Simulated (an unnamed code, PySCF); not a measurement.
# Timings for CH7B2N: PBE, CCSD(T) and more

CH7B2N (SMILES BCBN) has 11 atoms, and is taken here as neutral and with spin multiplicity 1. A run at the CCSD(T)/def2-TZVPP level (222 basis functions) finished in 93 s in the unnamed code, on 2 threads of an Arm Neoverse V1.

Neighbour distances include: B–N 1.39 Å, B–C 1.54 to 1.59 Å, N–H 1.01 Å, C–H 1.09 Å. Single points, computed with the unnamed code. Each run used 2 threads of an Arm Neoverse V1.

| Method | Basis | Energy (hartree) | Correlation energy (hartree) | HOMO–LUMO gap (eV) | Dipole (D) | Wall time | Notes |
| --- | --- | --- | --- | --- | --- | --- | --- |
| LDA | def2-TZVPP (222 functions) | −145.41440 | – | 4.70 | – | 1.5 s |  |
| revPBE-D4 | def2-TZVPP (222 functions) | −146.82514 | – | 4.89 | – | 2.5 s |  |
| B97M-V | def2-TZVPP (222 functions) | −146.86709 | – | 5.45 | – | 12 s |  |
| r²SCAN-D4 | def2-TZVPP (222 functions) | −146.75857 | – | 5.43 | 2.17 | 6.0 s | also forces |
| HSE06-D4 | def2-TZVPP (222 functions) | −146.65616 | – | 6.34 | – | 3.1 s |  |
| PBE0-D4 | def2-TZVPP (222 functions) | −146.66625 | – | 7.13 | – | 3.0 s |  |
| r²SCAN0-D4 | def2-TZVPP (222 functions) | −146.74890 | – | 7.51 | – | 4.9 s |  |
| PBE-QIDH | def2-TZVPP (222 functions) | −146.64076 | – | – | – | 6.0 s | 4 frozen orbitals |
| MP2 | def2-QZVPP (438 functions) | −146.49293 | −0.63428 | – | – | 25 s | 4 frozen orbitals |
| RPA@PBE | def2-TZVPP (222 functions) | −146.84623 | −1.03213 | – | – | 7.0 s | 4 frozen orbitals |
| CCSD(T) | def2-TZVPP (222 functions) | −146.51431 | −0.66293 | – | – | 93 s | 4 frozen orbitals |

On like hardware and at like settings, PBE-QIDH/def2-TZVPP took about 4.0 times as long as LDA/def2-TZVPP, RPA@PBE/def2-TZVPP about 4.7 times and CCSD(T)/def2-TZVPP about 62 times. No ratio to LDA/def2-TZVPP is drawn for r²SCAN-D4/def2-TZVPP or MP2/def2-QZVPP, since the runs differ in settings.

Another geometry was used too. Neighbour distances include: B–N 1.39 Å, B–C 1.54 to 1.59 Å, N–H 1.01 Å, C–H 1.10 Å. NMR calculations, run with PySCF 2.14.0 (with in-house routines). Settings: pcSseg-2 (242 functions); density fitting. Hardware for each run: 1 thread of an Arm Neoverse V1.

| Method | Mean C shielding (ppm) | Mean H shielding (ppm) | HOMO–LUMO gap (eV) |
| --- | --- | --- | --- |
| PBE | 129.7 | 26.23 | 4.80 |
| B3LYP | 134.1 | 26.69 | 6.64 |

With matching settings and hardware, B3LYP took about as long as PBE.

The CCSD(T)/def2-TZVPP run was launched with `dft run in.yaml --threads 2 --pin off --events-out ev --progress --plain --max-ram 4352MiB`.

Times are wall-clock times, each measured once on a host shared with other jobs, which makes it rough. The unnamed code was a development build of December 2026, and later builds may differ in speed. Unless noted, its times include a search for a lower state from other starts. The results hold for the settings shown, and need not be converged.
